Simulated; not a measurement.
# CH3ClFSi: results and run times by method

CH3ClFSi (SMILES F[CH-][SiH2]Cl) has 7 atoms, and is taken here with a charge of −1 and with spin multiplicity 1. A run at the r²SCAN-D4/def2-SVPD level (118 basis functions) needed 1.4 s, on 2 threads of an Arm Neoverse V2.

Neighbour distances include: Si–Cl 2.13 Å, Si–C 1.81 Å, C–F 1.45 Å, Si–H 1.48 to 1.50 Å. Single points, computed with an electronic-structure code. Each run used 2 threads of an Arm Neoverse V2.

| Method | Basis | Energy (hartree) | Wall time | Notes |
| --- | --- | --- | --- | --- |
| r²SCAN-D4 | def2-SVPD (118 functions) | −889.01500 | 1.4 s | no search from other starts |
| HF | STO-3G (31 functions) | −877.19928 | 0.08 s |  |

No ratio is drawn from the two times, since the runs differ in settings.

The r²SCAN-D4/def2-SVPD run was launched with `dft run input.yaml --threads 2 --pin off --max-ram 4350MiB --events-out events.jsonl --progress --plain --runs-dir runs`.

Times are wall-clock times, each measured once on a host shared with other jobs, which makes it rough. The program was a development build of December 2026, and later builds may differ in speed. Unless noted, its times include a search for a lower state from other starts. The results hold for the settings shown, and need not be converged.
